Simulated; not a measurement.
# Mg2Zn: results and run times by method

Mg2Zn has 3 atoms, and is taken here as neutral and with spin multiplicity 1. A run at the CCSD(T)/def2-TZVPPD level (137 basis functions) needed 6.5 s, on 4 threads of an Arm Neoverse V2, building on an earlier run.

Neighbour distances: Mg–Zn 2.87 Å, Mg–Mg 3.06 Å. Single points, run with an electronic-structure code. Each one ran with 4 threads of an Arm Neoverse V2.

| Method | Basis | Energy (hartree) | Correlation energy (hartree) | HOMO–LUMO gap (eV) | Wall time | Notes |
| --- | --- | --- | --- | --- | --- | --- |
| PBE | def2-TZVPD (121 functions) | −2179.03316 | – | 1.70 | 0.95 s | no search from other starts; started from an earlier run |
| r²SCAN | def2-TZVPD (121 functions) | −2179.45979 | – | 1.84 | 2.2 s | no search from other starts; started from an earlier run |
| PBE0 | def2-TZVPD (121 functions) | −2179.07888 | – | 2.87 | 1.2 s |  |
| CCSD(T) | def2-TZVPPD (137 functions) | −2177.88829 | −0.89414 | – | 6.5 s | 11 frozen orbitals; no search from other starts; started from an earlier run |

No ratio to PBE/def2-TZVPD is drawn for r²SCAN/def2-TZVPD, PBE0/def2-TZVPD or CCSD(T)/def2-TZVPPD, because of different settings or a start from an earlier run.

The CCSD(T)/def2-TZVPPD run was launched with `dft run in.yaml --threads 4 --pin off --events-out ev --progress --plain --max-ram 3916MiB`.

Times are wall-clock times, each measured once on a host shared with other jobs, which makes it rough. The times of the program are those of a development build of December 2026. Unless noted, its times include a search for a lower state from other starts. Results belong to these settings; their convergence is not shown here.
